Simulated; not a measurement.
# FeSi15C15: results and run times by method

The system is a supercell of composition FeSi15C15 with a charge of +1 per cell. A run at the HSE06 level (31 atoms, 1×1×1 shifted k mesh) needed 77 s, on 8 threads of an Arm Neoverse V1, building on an earlier run.

Cell: 31 atoms, edges of 6.188, 6.188 and 10.129 Å, angles of 90°, 90° and 120°, 10.83 Å³ per atom. Single points with forces, run with an electronic-structure code. Settings: a 1×1×1 shifted k mesh; spin-polarised; total moment held. Each one ran with 8 threads of an Arm Neoverse V1.
- PBE (plane waves to 550 eV with PAW (an earlier set)): 6.8 s; gap 0.53 eV, largest force 0.023 eV/Å, net moment 1.00 μB
- r²SCAN (plane waves to 500 eV with PAW (an earlier set)): 14 s; gap 0.83 eV, largest force 0.328 eV/Å, net moment 1.00 μB
- HSE06 (plane waves to 420 eV with PAW (an earlier set); started from an earlier run; also populations, field gradients and analysis of states): 77 s; largest force 0.633 eV/Å

No ratio to PBE is drawn for r²SCAN or HSE06, since the runs differ in settings. At one k point in this cell, the results of HSE06 may be off.

The HSE06 run was launched with `dft run input.yaml --threads 8 --pin off --max-ram 19783MiB --backend cpu --events-out ev --progress --plain --runs-dir out`.

Times are wall-clock times, each measured once on a host shared with other jobs, which makes it rough. The program was a development build of December 2026, and later builds may differ in speed. With spin, its times can include a search for a lower state. Gaps lie between the cell's highest filled and lowest empty level on the k mesh. The 1×1×1 mesh is coarse, and a denser one would cost more. Some runs may not have reached the lowest state. The results hold for the settings shown, and need not be converged.
